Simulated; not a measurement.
# MnSi47C48: results and run times by method

The system is a supercell of composition MnSi47C48 with a charge of +2 per cell. A run at the HSE06 level (96 atoms, 1×1×1 shifted k mesh) needed 34 s, on one NVIDIA GB200 GPU and 8 threads of an Arm Neoverse V2. Every run below took under a minute.

Cell: 96 atoms, edges of 9.234, 10.663 and 10.076 Å, angles of 90°, 10.33 Å³ per atom. Single point with forces, populations and analysis of states, run with an electronic-structure code. Settings: plane waves to 420 eV with PAW; a 1×1×1 shifted k mesh; spin-polarised; symmetry off. HSE06 took 34 s on one NVIDIA GB200 GPU and 8 threads of an Arm Neoverse V2. Result: largest force 0.654 eV/Å.

At one k point in this cell, the results of HSE06 may be off. The forces show that the atoms are well away from equilibrium.

Starting cell: 96 atoms, edges of 9.234, 10.663 and 10.076 Å, angles of 90°, 10.33 Å³ per atom. Its atoms' positions may differ from those above. Relaxation of the atoms, run with an electronic-structure code. Further output: populations. Settings: plane waves to 420 eV with PAW; a 1×1×1 shifted k mesh; spin-polarised; symmetry off. PBEsol took 4.6 s on one NVIDIA GB200 GPU and 8 threads of an Arm Neoverse V2. Result: gap 0.09 eV, net moment 1.02 μB.

The HSE06 run was launched with `dft run in.yaml --threads 8 --pin off --max-ram 118750MiB --runs-dir r --events-out ev --progress --plain --backend cuda --devices 0, --max-vram 170GiB`.

Each time is the wall time of a single run on a host shared with other jobs, which makes it rough. Other jobs may have used the GPU too. The times of the program are those of a development build of December 2026. With spin, its times can include a search for a lower state. Gaps lie between the cell's highest filled and lowest empty level on the k mesh. Results belong to these settings; their convergence is not shown here.
